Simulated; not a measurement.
# The cost of calculations on C5H4O3

C5H4O3 (SMILES CC(=O)C#CC(=O)O) has 12 atoms, and is taken here as neutral and with spin multiplicity 1. A run at the r²SCAN-D4/def2-SVP level (132 basis functions) finished in 1.3 s, on 2 threads of an Intel Xeon 6975P-C (Granite Rapids). Every run below took under ten seconds.

Neighbour distances: C–O 1.20 to 1.33 Å, C–C 1.21 to 1.50 Å, O–H 0.97 Å, C–H 1.09 Å. Single points, computed with an electronic-structure code. Each run used 2 threads of an Intel Xeon 6975P-C (Granite Rapids).
- r²SCAN-D4 (def2-SVP, 132 functions; no search from other starts): 1.3 s; energy −418.01188 hartree, HOMO–LUMO gap 3.70 eV
- HF (STO-3G, 44 functions): 0.20 s; energy −410.75319 hartree

No cost ratio is given, since the runs differ in settings.

The r²SCAN-D4/def2-SVP run was launched with `dft run input.yaml --threads 2 --pin off --max-ram 5220MiB --events-out events.jsonl --progress --plain --runs-dir runs`.

Times are wall-clock times, each measured once on a shared host, where other jobs can slow it. The times of the program are those of a development build of December 2026. Unless noted, its times include a search for a lower state from other starts. The results hold for the settings shown, and need not be converged.
